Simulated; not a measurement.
# CHGaO: results and run times by method

CHGaO has 4 atoms, and is taken here as neutral and with spin multiplicity 3, which need not be its ground state. A run at the CCSDT(Q)/cc-pVDZ level (60 basis functions) finished in 2.9 min, on 1 thread of an Arm Neoverse V1. Every run below took under five minutes.

Neighbour distances: Ga–C 2.01 Å, C–O 1.28 Å, O–H 0.98 Å. Single points, run with an electronic-structure code. Each run used 1 thread of an Arm Neoverse V1.

| Method | Basis | Energy (hartree) | Correlation energy (hartree) | Dipole (D) | Wall time | Notes |
| --- | --- | --- | --- | --- | --- | --- |
| PBE | cc-pVDZ (60 functions) | −2038.22284 | – | – | 1.8 s | unrestricted |
| r²SCAN | cc-pVDZ (60 functions) | −2038.56656 | – | 2.72 | 6.5 s | unrestricted; also forces |
| HF | cc-pVDZ (60 functions) | −2036.44010 | – | – | 2.3 s | unrestricted |
| B3LYP | cc-pVDZ (60 functions) | −2038.68972 | – | – | 3.0 s | unrestricted |
| BHLYP | cc-pVDZ (60 functions) | −2038.55237 | – | – | 3.1 s | unrestricted |
| PBE0 | cc-pVDZ (60 functions) | −2038.25838 | – | 2.47 | 3.5 s | unrestricted; also forces |
| B2PLYP | cc-pVDZ (60 functions) | −2038.11441 | – | – | 3.6 s | 16 frozen orbitals; unrestricted |
| MP2 | 6-31G (49 functions) | −2036.51231 | −0.43226 | – | 3.6 s | no frozen orbitals; restricted open-shell; density fitting; also forces |
| RPA@PBE | cc-pVDZ (60 functions) | −2036.93831 | −0.54451 | – | 3.4 s | 16 frozen orbitals; unrestricted |
| BCCD | cc-pVDZ (60 functions) | −2036.78724 | −0.34714 | – | 10 s | 16 frozen orbitals; unrestricted |
| CCSD(T) | cc-pVDZ (60 functions) | −2036.79923 | −0.35912 | – | 16 s | 16 frozen orbitals; unrestricted; also forces |
| CCSDT(Q) | cc-pVDZ (60 functions) | −2036.80180 | −0.36169 | – | 2.9 min | 16 frozen orbitals; unrestricted |

No ratio to PBE/cc-pVDZ is drawn for the higher levels, because of different settings or searches for a lower state. CCSDT(Q)/cc-pVDZ lies 2.57 millihartree below CCSD(T)/cc-pVDZ.

The CCSDT(Q)/cc-pVDZ run was launched with `dft run in.yaml --threads 1 --pin off --events-out ev --progress --plain --max-ram 2393MiB`.

Times are wall-clock times, each measured once on a shared host, where other jobs can slow it. The program was a development build of December 2026, and later builds may differ in speed. Unless noted, its times include a search for a lower state from other starts. Results belong to these settings; their convergence is not shown here.
